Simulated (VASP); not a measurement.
How long does B3LYP take for Ca3Sb?

The system is a crystal of composition Ca3Sb. A run at the B3LYP level (4 atoms, 4×4×4 k mesh) took 23 min in VASP, with 1 MPI rank on an Intel Xeon.

Cell: 4 atoms, space group Pm-3m, edges of 4.820 Å, angles of 90°, 27.99 Å³ per atom. Single points, computed with VASP 6.6.1. Settings: a 4×4×4 k mesh; no spin polarisation.

Method  Basis                    Gap (eV)  Pressure (GPa)  Wall time  Hardware                      Notes
r²SCAN  PAW (Ca_sv, Sb), 550 eV  none      4.3             1.9 min    1 MPI rank, AMD EPYC (Zen 5)  also fields on a grid
B3LYP   PAW (Ca_sv, Sb), 400 eV  none      5.2             23 min     1 MPI rank, Intel Xeon

No cost ratio is given, since the runs differ in hardware and settings. The times of r²SCAN and B3LYP include a first step with PBE, which took 24 s and 11 s.

Each step of the B3LYP run was launched with:
    mpirun -np 1 vasp_std > vasp.out

Each time is the wall time of a single run on a host shared with other jobs, which makes it rough. Results belong to these settings; their convergence is not shown here.
